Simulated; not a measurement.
# The cost of calculations on ZnB2NH3

ZnB2NH3 (SMILES [ZnH][N]1BB1) has 7 atoms, and is taken here as neutral and with spin multiplicity 1. A run at the CCSD(T)/def2-TZVP level (159 basis functions) took 83 s, on 2 threads of an Intel Xeon at 2.5 GHz (Skylake/Cascade Lake). Every run below took under five minutes.

Neighbour distances include: Zn–N 1.85 Å, B–N 1.42 Å, B–B 1.55 Å, Zn–H 1.51 Å. Single points, computed with an electronic-structure code. Hardware for each run: 2 threads of an Intel Xeon at 2.5 GHz (Skylake/Cascade Lake).
- r²SCAN-D4 (def2-SVP, 88 functions; no search from other starts): 2.4 s; energy −1885.22366 hartree, HOMO–LUMO gap 4.28 eV
- HF (STO-3G, 36 functions): 2.7 s; energy −1861.45071 hartree

No cost ratio is given, since the runs differ in settings.

Another geometry was used too. Neighbour distances include: Zn–N 1.86 Å, B–N 1.42 Å, B–B 1.59 Å, Zn–H 1.53 Å. Single point, computed with an electronic-structure code. Settings: def2-TZVP (159 functions). CCSD(T) (8 frozen orbitals) took 83 s on 2 threads of an Intel Xeon at 2.5 GHz (Skylake/Cascade Lake). Result: energy −1884.43499 hartree, correlation energy −1.03557 hartree.

The CCSD(T)/def2-TZVP run was launched with `dft run input.yaml --threads 2 --pin off --max-ram 4350MiB --events-out events.jsonl --progress --plain --runs-dir runs`.

Each time is the wall time of a single run on a shared host, where other jobs can slow it. The program was a development build of December 2026, and later builds may differ in speed. Unless noted, its times include a search for a lower state from other starts. Results belong to these settings; their convergence is not shown here.
